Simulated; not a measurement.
# The cost of calculations on Si2NH5Cl

Si2NH5Cl (SMILES [SiH3][N][SiH2]Cl) has 9 atoms, and is taken here as neutral and with spin multiplicity 2. A run at the r²SCAN-D4/def2-SVP level (93 basis functions) took 1.9 s, on 2 threads of an Intel Xeon 6975P-C (Granite Rapids). Every run below took under ten seconds.

Neighbour distances: Si–Cl 2.03 Å, Si–N 1.68 to 1.69 Å, Si–H 1.46 to 1.47 Å. Single points, run with an electronic-structure code. Settings: unrestricted. Each one ran with 2 threads of an Intel Xeon 6975P-C (Granite Rapids).

| Method | Basis | Energy (hartree) | Wall time | Notes |
| --- | --- | --- | --- | --- |
| r²SCAN-D4 | def2-SVP (93 functions) | −1096.47006 | 1.9 s | no search from other starts |
| HF | STO-3G (37 functions) | −1082.48023 | 0.28 s |  |

No ratio is drawn from the two times, since the runs differ in settings.

The r²SCAN-D4/def2-SVP run was launched with `dft run input.yaml --threads 2 --pin off --max-ram 4350MiB --events-out events.jsonl --progress --plain --runs-dir runs`.

Each time is the wall time of a single run on a shared host, where other jobs can slow it. The times of the program are those of a development build of December 2026. Unless noted, its times include a search for a lower state from other starts. Results belong to these settings; their convergence is not shown here.
